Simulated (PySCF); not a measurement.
# What LDA and B97-2 cost for C4H9O2

C4H9O2 (SMILES CCCOC[O-]) has 15 atoms, and is taken here with a charge of −1 and with spin multiplicity 1. A run at the B97-2/ma-def2-TZVP level (264 basis functions) took 16 s in PySCF, on 1 thread of an Intel Xeon Platinum 8488C (Sapphire Rapids). Every run below took under a minute.

Neighbour distances: C–O 1.28 to 1.54 Å, C–C 1.52 to 1.53 Å, C–H 1.10 to 1.14 Å. Single points, computed with PySCF 2.14.0 (with in-house routines). Settings: ma-def2-TZVP (264 functions); density fitting. Each run used 1 thread of an Intel Xeon Platinum 8488C (Sapphire Rapids).

| Method | Energy (hartree) | HOMO–LUMO gap (eV) | Wall time |
| --- | --- | --- | --- |
| LDA | −305.86973 | 1.64 | 27 s |
| B97-2 | −308.29519 | 2.95 | 16 s |
| ωB97X-D3(BJ) | −308.52435 | 6.58 | 25 s |

On like hardware and at like settings, B97-2 took about 0.58 times as long as LDA. A ratio under one can come from fewer iterations or a quieter host. No ratio to LDA is drawn for ωB97X-D3(BJ), because of possibly different loads on the hosts. The highest filled level lies above zero in at least one run, where the extra charge is then held only by the finite basis.

Each time is the wall time of a single run on a shared host, where other jobs can slow it. Results belong to these settings; their convergence is not shown here.
